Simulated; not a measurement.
# Ga4Sb3N at 3 levels of theory: results, times and hardware

The system is a crystal of composition Ga4Sb3N. A run at the HSE06 level (8 atoms, 6×6×2 k mesh) needed 4.1 min, on 4 threads of an Arm Neoverse V2. Every run below took under five minutes.

Cell: 8 atoms, space group P3m1, edges of 4.097, 4.097 and 13.436 Å, angles of 90°, 90° and 120°, 24.41 Å³ per atom. Single points with forces, stress and bands on a path, computed with an electronic-structure code. Settings: no spin polarisation. Each run used 4 threads of an Arm Neoverse V2.
- PBE (plane waves to 420 eV with PAW; 12×12×2 mesh): 19 s; no gap, pressure 2.3 GPa, largest force 0.238 eV/Å
- r²SCAN (plane waves to 500 eV with PAW; 12×12×2 mesh): 24 s; no gap, pressure 0.0 GPa, largest force 0.062 eV/Å
- HSE06 (plane waves to 420 eV with PAW; 6×6×2 mesh): 4.1 min; no gap, pressure 0.1 GPa, largest force 0.101 eV/Å

No ratio to PBE is drawn for r²SCAN or HSE06, since the runs differ in settings.

Starting cell: 8 atoms, space group P3m1, edges of 4.149, 4.149 and 13.621 Å, angles of 90°, 90° and 120°, 25.38 Å³ per atom. Relaxation of cell and atoms, computed with an electronic-structure code. Further output: fields on a grid. Settings: plane waves to 500 eV with PAW; a 6×6×2 k mesh; no spin polarisation. r²SCAN took 61 s on 4 threads of an Arm Neoverse V2. Result: relaxed volume 24.41 Å³/atom, no gap.

The HSE06 run was launched with `dft run input.yaml --threads 4 --pin off --max-ram 6451MiB --backend cpu --events-out ev --progress --plain --runs-dir out`.

Times are wall-clock times, each measured once on a host shared with other jobs, which makes it rough. The times of the program are those of a development build of December 2026. Results belong to these settings; their convergence is not shown here.
